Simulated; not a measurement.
# What r²SCAN and CCSD(T) cost for CH3AlBrFTe

CH3AlBrFTe (SMILES [F][Al-]1([Br])[CH2][TeH+]1) has 8 atoms, and is taken here as neutral and with spin multiplicity 1. A run at the CCSD(T)/def2-SVP level (119 basis functions) took 28 s, on 2 threads of an Arm Neoverse V1. Every run below took under a minute.

Neighbour distances include: Al–Te 2.89 Å, C–Te 2.22 Å, Al–Br 2.25 Å, Al–F 1.67 Å. Single points, run with an electronic-structure code. Settings: core potential. Each one ran with 2 threads of an Arm Neoverse V1.

| Method | Basis | Energy (hartree) | Correlation energy (hartree) | HOMO–LUMO gap (eV) | Dipole (D) | Wall time | Notes |
| --- | --- | --- | --- | --- | --- | --- | --- |
| PBE0 | def2-SVPD (167 functions) | −3223.47718 | – | 5.32 | 3.25 | 8.7 s | also forces |
| MP2 | def2-TZVPP (244 functions) | −3221.85287 | −1.24113 | – | – | 11 s | 20 frozen orbitals |
| CCSD(T) | def2-SVP (119 functions) | −3220.81273 | −0.78770 | – | – | 28 s | 20 frozen orbitals |

No ratio to PBE0/def2-SVPD is drawn for MP2/def2-TZVPP or CCSD(T)/def2-SVP, since the runs differ in settings.

Another geometry was used too. Neighbour distances include: Al–Te 2.72 Å, C–Te 2.25 Å, Al–Br 2.25 Å, Al–F 1.65 Å. Single point, run with an electronic-structure code. Settings: def2-SVP (119 functions); no search from other starts; core potential. r²SCAN-D4 took 2.9 s on 2 threads of an Arm Neoverse V1. Result: energy −3224.01120 hartree.

The CCSD(T)/def2-SVP run was launched with `dft run input.yaml --threads 2 --pin off --max-ram 4350MiB --events-out events.jsonl --progress --plain --runs-dir runs`.

Each time is the wall time of a single run on a host shared with other jobs, which makes it rough. The program was a development build of December 2026, and later builds may differ in speed. Unless noted, its times include a search for a lower state from other starts. Results belong to these settings; their convergence is not shown here.
